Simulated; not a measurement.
SnIF2 at 11 levels of theory: results, times and hardware

SnIF2 (SMILES [F][Sn]([F])[I]) has 4 atoms, and is taken here as neutral and with spin multiplicity 2. A run at the CCSD(T)/def2-TZVPP level (162 basis functions) finished in 2.9 min, on 4 threads of an Intel Xeon Platinum 8488C (Sapphire Rapids).

Neighbour distances: Sn–I 2.70 Å, Sn–F 1.92 Å. Single points, run with an electronic-structure code. Settings: unrestricted; core potential. Each one ran with 4 threads of an Intel Xeon Platinum 8488C (Sapphire Rapids).

Method     Basis                       Energy (hartree)  Correlation energy (hartree)  Dipole (D)  Wall time  Notes
LDA        def2-TZVPP (162 functions)  −709.87150        –                             –           1.1 s
BLYP-D4    def2-TZVPP (162 functions)  −711.78253        –                             –           1.7 s
B97M-V     def2-TZVPP (162 functions)  −711.79436        –                             –           4.8 s
r²SCAN-D4  def2-TZVPP (162 functions)  −712.00439        –                             2.83        3.5 s      also forces
HSE06-D4   def2-TZVPP (162 functions)  −711.70367        –                             –           2.4 s
PBE0-D4    def2-TZVPP (162 functions)  −711.71436        –                             –           2.2 s
ωB97X-V    def2-TZVPP (162 functions)  −711.77793        –                             –           7.0 s
PBE-QIDH   def2-TZVPP (162 functions)  −711.33330        –                             –           4.5 s      10 frozen orbitals
MP2        def2-QZVPP (278 functions)  −710.81791        −1.72299                      –           12 s       10 frozen orbitals
RPA@PBE    def2-TZVPP (162 functions)  −710.77186        −1.76500                      –           4.6 s      10 frozen orbitals
CCSD(T)    def2-TZVPP (162 functions)  −710.36518        −1.28509                      –           2.9 min    10 frozen orbitals

No ratio to LDA/def2-TZVPP is drawn for the higher levels, because of different settings or searches for a lower state.

The CCSD(T)/def2-TZVPP run was launched with:
    dft run in.yaml --threads 4 --pin off --events-out ev --progress --plain --max-ram 10444MiB

Each time is the wall time of a single run on a host shared with other jobs, which makes it rough. The program was a development build of December 2026, and later builds may differ in speed. Unless noted, its times include a search for a lower state from other starts. Results belong to these settings; their convergence is not shown here.
